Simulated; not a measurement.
# What PBE and CCSD(T) cost for MgBH2I

MgBH2I has 5 atoms, and is taken here as neutral and with spin multiplicity 1. A run at the CCSD(T)/def2-TZVPP level (141 basis functions) took 12 s, on 2 threads of an Arm Neoverse V2. Every run below took under a minute.

Neighbour distances: B–I 2.15 Å, Mg–B 2.26 Å, Mg–H 1.71 Å, B–H 1.20 Å. Single points, computed with an electronic-structure code. Settings: def2-TZVPP (141 functions); core potential. Hardware for each run: 2 threads of an Arm Neoverse V2.
- PBE-D4: 1.2 s; energy −523.63091 hartree
- r²SCAN-D4: 2.8 s; energy −523.88038 hartree
- B3LYP-D4: 1.8 s; energy −523.94273 hartree
- PBE0-D4: 1.6 s; energy −523.68284 hartree, HOMO–LUMO gap 3.95 eV
- ωB97M-V: 6.5 s; energy −523.76279 hartree
- CCSD(T) (6 frozen orbitals): 12 s; energy −522.91258 hartree, correlation energy −0.81473 hartree

At the same numerical settings on the same kind of machine, r²SCAN-D4 took about 2.2 times as long as PBE-D4, ωB97M-V about 5.2 times and CCSD(T) about 9.6 times.

The CCSD(T) run was launched with `dft run in.yaml --threads 2 --pin off --events-out ev --progress --plain --max-ram 4352MiB`.

Each time is the wall time of a single run on a host shared with other jobs, which makes it rough. The program was a development build of December 2026, and later builds may differ in speed. Unless noted, its times include a search for a lower state from other starts. Results belong to these settings; their convergence is not shown here.
